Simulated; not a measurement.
# The cost of calculations on GeH5O2Cl

GeH5O2Cl has 9 atoms, and is taken here as neutral and with spin multiplicity 1. A geometry optimisation at the B3LYP/def2-SVP level (103 basis functions) needed 24 s, on 2 threads of an Arm Neoverse V2. Every run below took under a minute.

Neighbour distances at the start: Ge–Cl 2.22 Å, Ge–O 1.76 Å, Ge–H 1.54 Å, O–H 0.97 to 0.98 Å. No bond of normal length joins GeH3OCl and H2O, which come within 1.85 Å. Geometry optimisation, computed with an electronic-structure code. Settings: def2-SVP (103 functions). B3LYP took 24 s on 2 threads of an Arm Neoverse V2. Result: energy −2690.25957 hartree, dipole 2.52 D.

Neighbour distances at the start: Ge–Cl 2.22 Å, Ge–O 1.79 Å, Ge–H 1.55 to 1.56 Å, O–H 0.98 to 0.99 Å. No bond of normal length joins GeH3OCl and H2O, which come within 1.87 Å. Geometry optimisation, run with an electronic-structure code. Settings: def2-SVP (103 functions). BLYP-D4 took 46 s on 2 threads of an Arm Neoverse V2. Result: energy −2690.21359 hartree, dipole 2.81 D.

The B3LYP run was launched with `dft run input.yaml --threads 2 --pin off --max-ram 3072MiB --backend cpu --events-out ev --progress --plain --runs-dir out`.

Times are wall-clock times, each measured once on a host shared with other jobs, which makes it rough. The times of the program are those of a development build of December 2026. Unless noted, its times include a search for a lower state from other starts. Results belong to these settings; their convergence is not shown here.
